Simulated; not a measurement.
# C2FS at 3 levels of theory: results, times and hardware

C2FS (SMILES FC1=C=[S+]1) has 4 atoms, and is taken here with a charge of +1 and with spin multiplicity 1. A run at the CCSD(T)/def2-TZVPP level (135 basis functions) finished in 5.1 s, on 2 threads of an Intel Xeon 6975P-C (Granite Rapids). Every run below took under ten seconds.

Neighbour distances: C–S 1.69 to 1.73 Å, C–F 1.26 Å, C–C 1.39 Å. Single points, computed with an electronic-structure code. Each run used 2 threads of an Intel Xeon 6975P-C (Granite Rapids).
- r²SCAN-D4 (def2-SVP, 60 functions; no search from other starts): 0.42 s; energy −573.35414 hartree, HOMO–LUMO gap 0.97 eV
- HF (STO-3G, 24 functions): 0.08 s; energy −565.58875 hartree

No cost ratio is given, since the runs differ in settings.

Another geometry was used too. Neighbour distances: C–S 1.64 to 1.82 Å, C–F 1.25 Å, C–C 1.43 Å. Single point, run with an electronic-structure code. Settings: def2-TZVPP (135 functions). CCSD(T) (8 frozen orbitals) took 5.1 s on 2 threads of an Intel Xeon 6975P-C (Granite Rapids). Result: energy −573.04288 hartree, correlation energy −0.73469 hartree.

The CCSD(T)/def2-TZVPP run was launched with `dft run input.yaml --threads 2 --pin off --max-ram 4350MiB --events-out events.jsonl --progress --plain --runs-dir runs`.

Each time is the wall time of a single run on a shared host, where other jobs can slow it. The program was a development build of December 2026, and later builds may differ in speed. Unless noted, its times include a search for a lower state from other starts. Results belong to these settings; their convergence is not shown here.
